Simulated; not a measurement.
How long does RPA@PBE take for Ga2AlH?

Ga2AlH has 4 atoms, and is taken here as neutral and with spin multiplicity 1. A run at the RPA@PBE/cc-pVDZ level (77 basis functions) needed 83 s, on 1 thread of an Arm Neoverse V1.

Neighbour distances: Ga–Ga 2.59 Å, Ga–Al 2.57 Å. No bond of normal length joins Ga2Al and H, which come within 1.92 Å. Single points, computed with an electronic-structure code. Settings: cc-pVDZ (77 functions); unrestricted. Each run used 1 thread of an Arm Neoverse V1.

Method   Energy (hartree)  Correlation energy (hartree)  Wall time  Notes
PBE      −4091.91286       –                             55 s
revPBE   −4092.30135       –                             72 s
HF       −4088.87822       –                             34 s
B3LYP    −4092.74857       –                             94 s
HSE06    −4091.99837       –                             82 s
PBE0     −4092.00445       –                             60 s
B2PLYP   −4091.66455       –                             90 s       33 frozen orbitals
RPA@PBE  −4089.15618       −0.33301                      83 s       33 frozen orbitals

No ratio to PBE is drawn for the higher levels, because of searches for a lower state. ⟨S²⟩ of the unrestricted determinant reaches 1.28, against 0.00 for a pure spin state.

The RPA@PBE run was launched with:
    dft run in.yaml --threads 1 --pin off --events-out ev --progress --plain --max-ram 2393MiB

Each time is the wall time of a single run on a host shared with other jobs, which makes it rough. The program was a development build of December 2026, and later builds may differ in speed. Unless noted, its times include a search for a lower state from other starts. Results belong to these settings; their convergence is not shown here.
